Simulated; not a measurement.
The cost of calculations on CHCuO2

CHCuO2 has 5 atoms, and is taken here as neutral and with spin multiplicity 1. A run at the CCSD(T)/def2-TZVPP level (171 basis functions) finished in 40 s, on 4 threads of an Intel Xeon at 2.5 GHz, building on an earlier run. Every run below took under a minute.

Neighbour distances: Cu–O 1.77 Å, Cu–C 1.78 Å, C–O 1.13 Å, O–H 0.96 Å. Single points, computed with an electronic-structure code. Settings: no search from other starts; started from an earlier run. Each run used 4 threads of an Intel Xeon at 2.5 GHz.

Method     Basis                       Energy (hartree)  Correlation energy (hartree)  HOMO–LUMO gap (eV)  Dipole (D)  Wall time  Notes
BLYP-D4    def2-TZVP (144 functions)   −1829.88672       –                             2.78                –           2.0 s
PBE-D4     def2-TZVP (144 functions)   −1829.36461       –                             2.79                2.61        3.0 s      also forces
B97M-V     def2-TZVP (144 functions)   −1829.41246       –                             3.17                –           5.5 s
r²SCAN-D4  def2-TZVP (144 functions)   −1829.69595       –                             3.15                –           3.6 s
HF         def2-TZVP (144 functions)   −1827.18971       –                             12.18               –           1.7 s
LC-ωPBE    def2-TZVP (144 functions)   −1829.46081       –                             10.06               –           2.4 s
PBE0-D4    def2-TZVP (144 functions)   −1829.33714       –                             4.93                –           3.2 s
ωB97X-V    def2-TZVP (144 functions)   −1829.56250       –                             9.60                –           6.0 s
B2PLYP     def2-TZVP (144 functions)   −1829.37710       –                             –                   –           4.5 s      12 frozen orbitals
MP2        def2-TZVP (144 functions)   −1828.28659       −1.09686                      –                   –           2.5 s      12 frozen orbitals
RPA@PBE    def2-TZVP (144 functions)   −1828.59762       −1.50220                      –                   –           3.3 s      12 frozen orbitals
CCSD(T)    def2-TZVPP (171 functions)  −1828.33513       −1.14173                      –                   –           40 s       12 frozen orbitals

No ratio to PBE-D4/def2-TZVP is drawn for the higher levels, since the runs differ in settings.

The CCSD(T)/def2-TZVPP run was launched with:
    dft run in.yaml --threads 4 --pin off --events-out ev --progress --plain --max-ram 3916MiB

Times are wall-clock times, each measured once on a shared host, where other jobs can slow it. The times of the program are those of a development build of December 2026. The results hold for the settings shown, and need not be converged.
